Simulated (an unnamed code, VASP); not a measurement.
# How long does B3LYP take for HfTe2?

The system is a crystal of composition HfTe2. A relaxation of cell and atoms at the B3LYP-D4 level (3 atoms, 5×5×3 k mesh) needed 11 min in the unnamed code, on 2 threads of an Intel Xeon at 2.5 GHz (Skylake/Cascade Lake).

Starting cell: 3 atoms, space group P-3m1, edges of 3.992, 3.992 and 7.032 Å, angles of 90°, 90° and 120°, 32.36 Å³ per atom. Relaxations of cell and atoms, computed with the unnamed code. Settings: no spin polarisation.

| Method | Basis | k mesh | Relaxed volume (Å³/atom) | Gap (eV) | Wall time | Hardware | Notes |
| --- | --- | --- | --- | --- | --- | --- | --- |
| PBEsol | PAW, 420 eV | 8×8×4 | 28.67 | none | 23 s | 2 threads, Intel Xeon at 2.7 GHz |  |
| revPBE | PAW, 420 eV | 8×8×4 | 41.81 | none | 59 s | 2 threads, Intel Xeon at 2.7 GHz |  |
| r²SCAN | PAW, 500 eV | 12×12×6 | 32.49 | none | 2.3 min | 2 threads, Arm Neoverse V1 | also fields on a grid |
| B3LYP-D4 | PAW, 420 eV | 5×5×3 | 31.21 | 0.71 | 11 min | 2 threads, Intel Xeon at 2.5 GHz (Skylake/Cascade Lake) |  |

No ratio to PBEsol is drawn for r²SCAN or B3LYP-D4, since the runs differ in hardware and settings.

The cell is the same as at the start above. Single points with forces and stress, computed with VASP 6.6.1. Settings: a 4×4×2 k mesh; no spin polarisation. Hardware for each run: 1 MPI rank on an Intel Xeon Platinum 8488C (Sapphire Rapids).

| Method | Basis | Gap (eV) | Pressure (GPa) | Largest force (eV/Å) |
| --- | --- | --- | --- | --- |
| PBE | PAW (Hf_sv_GW, Te_GW), 500 eV | none | 0.2 | 0.298 |
| HF | PAW (Hf_pv, Te), 400 eV | 5.56 | 3.2 | 0.249 |
| HSE06 | PAW (Hf_pv, Te), 400 eV | 0.04 | −0.2 | 0.085 |

The cell is the same as above. Single points with forces and stress, run with the unnamed code. Settings: no spin polarisation.

| Method | Basis | k mesh | Gap (eV) | Pressure (GPa) | Largest force (eV/Å) | Wall time | Hardware |
| --- | --- | --- | --- | --- | --- | --- | --- |
| PBE | all-electron LAPW | 4×4×2 | none | 0.5 | 0.304 | 2.8 s | 2 threads, Intel Xeon 6975P-C (Granite Rapids) |
| PBE0 | PAW, 420 eV | 6×6×4 | 0.66 | 0.5 | 0.009 | 66 s | 1 × NVIDIA H100 + 2 threads, AMD EPYC 7R13 (Zen 3) |

No ratio is drawn from the two times, since the runs differ in hardware and settings.

The B3LYP-D4 run was launched with `dft run input.yaml --threads 2 --pin off --max-ram 5632MiB --backend cpu --events-out ev --progress --plain --runs-dir out`.

Times are wall-clock times, each measured once on a host shared with other jobs, which makes it rough. Other jobs may have used the GPU too. The times of the unnamed code are those of a development build of December 2026. Gaps are read on the k mesh, which can miss the band edges. The 4×4×2 mesh is coarse, and a denser one would cost more. Results belong to these settings; their convergence is not shown here.
